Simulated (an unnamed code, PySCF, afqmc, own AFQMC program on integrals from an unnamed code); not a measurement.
# How long does CCSD(T) take for C2H8BNS?

C2H8BNS has 13 atoms, and is taken here as neutral and with spin multiplicity 1. A run at the CCSD(T)/def2-TZVPP level (278 basis functions) took 4.0 s in the unnamed code, on one NVIDIA H100 GPU and 1 thread of an AMD EPYC 7R13 (Zen 3).

Neighbour distances include: B–S 1.84 Å, C–C 1.52 Å, B–N 1.40 Å, B–C 1.59 Å. Single points, run with the unnamed code. Hardware for each run: one NVIDIA H100 GPU and 1 thread of an AMD EPYC 7R13 (Zen 3).

| Method | Basis | Energy (hartree) | Correlation energy (hartree) | Wall time | Notes |
| --- | --- | --- | --- | --- | --- |
| PBE | def2-TZVP (209 functions) | −558.58283 | – | 3.0 s | unrestricted |
| r²SCAN | def2-TZVP (209 functions) | −558.85471 | – | 3.6 s | unrestricted |
| HF | def2-SVP (114 functions) | −556.90768 | – | 1.7 s | unrestricted |
| B3LYP | def2-TZVP (209 functions) | −559.01044 | – | 3.2 s | unrestricted |
| PBE0 | def2-TZVP (209 functions) | −558.64335 | – | 4.0 s | unrestricted |
| ωB97M-V | def2-TZVP (209 functions) | −558.87286 | – | 7.0 s | unrestricted |
| B2PLYP | def2-TZVP (209 functions) | −558.69736 | – | 4.1 s | 9 frozen orbitals; unrestricted |
| MP2 | def2-QZVPP (538 functions) | −558.14623 | −0.90658 | 3.9 s | 9 frozen orbitals |
| CCSD(T) | def2-TZVPP (278 functions) | −558.15991 | −0.93899 | 4.0 s | 9 frozen orbitals |

No ratio to PBE/def2-TZVP is drawn for the higher levels, because of different settings or searches for a lower state.

The geometry is the same as above. Single point, computed with afqmc (an in-house AFQMC program). Settings: def2-SVP (114 functions); 30 correlated electrons; integrals made beforehand. AFQMC/HF (phaseless, with the HF trial state; statistical error 1.64 millihartree) result: energy −557.67661 hartree.

Another geometry was used too. Neighbour distances include: B–S 1.83 Å, C–C 1.52 Å, B–N 1.40 Å, B–C 1.58 Å. Single points, run with the unnamed code. Settings: def2-TZVPP (278 functions). Hardware for each run: 4 threads of an Arm Neoverse V1.

| Method | Energy (hartree) | Correlation energy (hartree) | HOMO–LUMO gap (eV) | Wall time | Notes |
| --- | --- | --- | --- | --- | --- |
| LDA | −556.11124 | – | 5.43 | 1.5 s |  |
| RPA@PBE | −558.59334 | −1.42159 | – | 6.5 s | 9 frozen orbitals |

At the same numerical settings on the same kind of machine, RPA@PBE took about 4.3 times as long as LDA.

Neighbour distances include: B–S 1.83 Å, C–C 1.52 Å, B–N 1.40 Å, B–C 1.58 Å. Single points, computed with PySCF 2.14.0. Hardware for each run: 1 thread of an Intel Xeon at 2.5 GHz (Skylake/Cascade Lake).

| Method | Basis | Energy (hartree) | Correlation energy (hartree) | HOMO–LUMO gap (eV) | Dipole (D) | Notes |
| --- | --- | --- | --- | --- | --- | --- |
| HF | def2-SVP (114 functions) | −556.90808 | – | 14.01 | 1.88 | also forces |
| PBE0 | def2-SVP (114 functions) | −558.33321 | – | 7.95 | 1.81 | also forces |
| MP2 | 6-311+G** (166 functions) | −557.91367 | −0.71616 | – | – | 9 frozen orbitals; also forces |
| CCSD(T) | 6-31+G* (110 functions) | −557.82887 | −0.70641 | – | – | 9 frozen orbitals |

No ratio to HF/def2-SVP is drawn for PBE0/def2-SVP, MP2/6-311+G** or CCSD(T)/6-31+G*, because of different settings or possibly different loads on the hosts. A busy host probably lengthened the run of PBE0/def2-SVP.

The CCSD(T)/def2-TZVPP run was launched with `dft run in.yaml --threads 1 --pin off --events-out ev --progress --plain --max-ram 16896MiB --backend cuda --devices 0, --max-vram 18GiB`.

Times are wall-clock times, each measured once on a host shared with other jobs, which makes it rough. Other jobs may have used the GPU too. The unnamed code was a development build of December 2026, and later builds may differ in speed. Unless noted, its times include a search for a lower state from other starts. The results hold for the settings shown, and need not be converged.
